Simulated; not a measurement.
CdZn15Se16 at 2 levels of theory: results, times and hardware

The system is a periodic cell of composition CdZn15Se16. A run at the HSE06 level (64 atoms, 1×1×1 k mesh) took 35 s, on one NVIDIA GB200 GPU and 8 threads of an Arm Neoverse V2. Every run below took under a minute.

Cell: 64 atoms, edges of 11.322 Å, angles of 90°, 22.68 Å³ per atom. Single points with forces, populations and analysis of states, computed with an electronic-structure code. Settings: a 1×1×1 k mesh; no spin polarisation. Each one ran with one NVIDIA GB200 GPU and 8 threads of an Arm Neoverse V2.

Method  Basis        Gap (eV)  Largest force (eV/Å)  Wall time
r²SCAN  PAW, 500 eV  1.84      0.078                 4.5 s
HSE06   PAW, 420 eV  2.43      0.057                 35 s

No ratio is drawn from the two times, since the runs differ in settings.

The HSE06 run was launched with:
    dft run in.yaml --threads 8 --pin off --max-ram 118750MiB --runs-dir r --events-out ev --progress --plain --backend cuda --devices 0, --max-vram 170GiB

Times are wall-clock times, each measured once on a shared host, where other jobs can slow it. Other jobs may have used the GPU too. The times of the program are those of a development build of December 2026. Gaps are read on the k mesh, which can miss the band edges. Results belong to these settings; their convergence is not shown here.
